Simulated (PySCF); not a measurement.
C6H3Cl2F: results and run times by method

C6H3Cl2F (SMILES FC12C=CC1(Cl)C(Cl)=C2) has 12 atoms, and is taken here as neutral and with spin multiplicity 1. A run at the B3LYP/def2-SVP level (149 basis functions) needed 11 s in PySCF, on 1 thread of an Intel Xeon 6975P-C (Granite Rapids). Every run below took under a minute.

Neighbour distances: C–Cl 1.68 to 1.74 Å, C–F 1.35 Å, C–C 1.33 to 1.57 Å, C–H 1.07 Å. Single point, computed with PySCF 2.14.0 (with in-house routines). Settings: def2-SVP (149 functions); density fitting; continuum solvent, cyclohexane. B3LYP took 11 s on 1 thread of an Intel Xeon 6975P-C (Granite Rapids). Result: energy −1250.03834 hartree, HOMO–LUMO gap 5.55 eV, dipole 2.62 D.

The geometry is the same as above. NMR calculation with field gradients and fields on a grid, run with PySCF 2.14.0 (with in-house routines). Settings: pcSseg-1 (182 functions); density fitting; continuum solvent, cyclohexane. KT2 took 35 s on 1 thread of an Intel Xeon 6975P-C (Granite Rapids). Result: mean C shielding 55.2 ppm, mean H shielding 24.89 ppm, HOMO–LUMO gap 3.82 eV.

Each time is the wall time of a single run on a host shared with other jobs, which makes it rough. The results hold for the settings shown, and need not be converged.
